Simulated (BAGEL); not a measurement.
The cost of calculations on CH3GeO2

CH3GeO2 has 7 atoms, and is taken here with a charge of +1 and with spin multiplicity 1. A run at the B3LYP/cc-pVDZ level (84 basis functions) needed 13 s in BAGEL, on 1 thread of an AMD EPYC 9R14 (Zen 4).

Neighbour distances: Ge–C 2.02 Å, C–O 1.20 to 1.32 Å, Ge–H 1.55 Å, O–H 0.98 Å. Single points, run with BAGEL 1.2.2. Settings: cc-pVDZ (84 functions); density fitting with qzvpp-jkfit. Each run used 1 thread of an AMD EPYC 9R14 (Zen 4).

Method  Energy (hartree)  HOMO–LUMO gap (eV)  Wall time
HF      −2264.31612       8.88                2.2 s
B3LYP   −2267.01009       2.49                13 s
PBE0    −2266.49821       2.89                14 s

No ratio to HF is drawn for B3LYP or PBE0, because of a very short run.

The B3LYP run was launched with:
    BAGEL_NUM_THREADS=1 BAGEL calc.json > calc.out

Each time is the wall time of a single run on a host shared with other jobs, which makes it rough. The results hold for the settings shown, and need not be converged.
